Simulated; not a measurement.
# Timings for CH2F2Ge: HF and r²SCAN

CH2F2Ge has 6 atoms, and is taken here as neutral and with spin multiplicity 1. A run at the r²SCAN-D4/def2-SVP level (84 basis functions) finished in 3.3 s, on 1 thread of an Arm Neoverse N1. Every run below took under ten seconds.

Neighbour distances: Ge–C 1.83 Å, C–F 1.40 Å, F–H 0.94 Å, C–H 1.09 Å. No bond of normal length joins CHFGe and HF, which come within 1.82 Å. Single points, run with an electronic-structure code. Each one ran with 1 thread of an Arm Neoverse N1.

| Method | Basis | Energy (hartree) | Wall time | Notes |
| --- | --- | --- | --- | --- |
| r²SCAN-D4 | def2-SVP (84 functions) | −2315.33247 | 3.3 s | no search from other starts |
| HF | STO-3G (35 functions) | −2286.22314 | 0.40 s |  |

No cost ratio is given, since the runs differ in settings.

The r²SCAN-D4/def2-SVP run was launched with `dft run input.yaml --threads 1 --pin off --max-ram 2610MiB --events-out events.jsonl --progress --plain --runs-dir runs`.

Each time is the wall time of a single run on a shared host, where other jobs can slow it. The program was a development build of December 2026, and later builds may differ in speed. Unless noted, its times include a search for a lower state from other starts. Results belong to these settings; their convergence is not shown here.
